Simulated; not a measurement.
# What HF and r²SCAN cost for C5H8O3

C5H8O3 (SMILES CC=C(O)OCC=O) has 16 atoms, and is taken here as neutral and with spin multiplicity 1. A run at the r²SCAN-D4/def2-SVP level (152 basis functions) finished in 3.3 s, on 2 threads of an Intel Xeon Platinum 8259CL (Cascade Lake). Every run below took under ten seconds.

Neighbour distances: C–O 1.20 to 1.40 Å, C–C 1.33 to 1.51 Å, O–H 0.97 Å, C–H 1.08 to 1.11 Å. Single points, run with an electronic-structure code. Each one ran with 2 threads of an Intel Xeon Platinum 8259CL (Cascade Lake).
- r²SCAN-D4 (def2-SVP, 152 functions; no search from other starts): 3.3 s; energy −420.42970 hartree, HOMO–LUMO gap 3.25 eV
- HF (STO-3G, 48 functions): 0.55 s; energy −413.14185 hartree

No ratio is drawn from the two times, since the runs differ in settings.

The r²SCAN-D4/def2-SVP run was launched with `dft run input.yaml --threads 2 --pin off --max-ram 5220MiB --events-out events.jsonl --progress --plain --runs-dir runs`.

Each time is the wall time of a single run on a shared host, where other jobs can slow it. The program was a development build of December 2026, and later builds may differ in speed. Unless noted, its times include a search for a lower state from other starts. The results hold for the settings shown, and need not be converged.
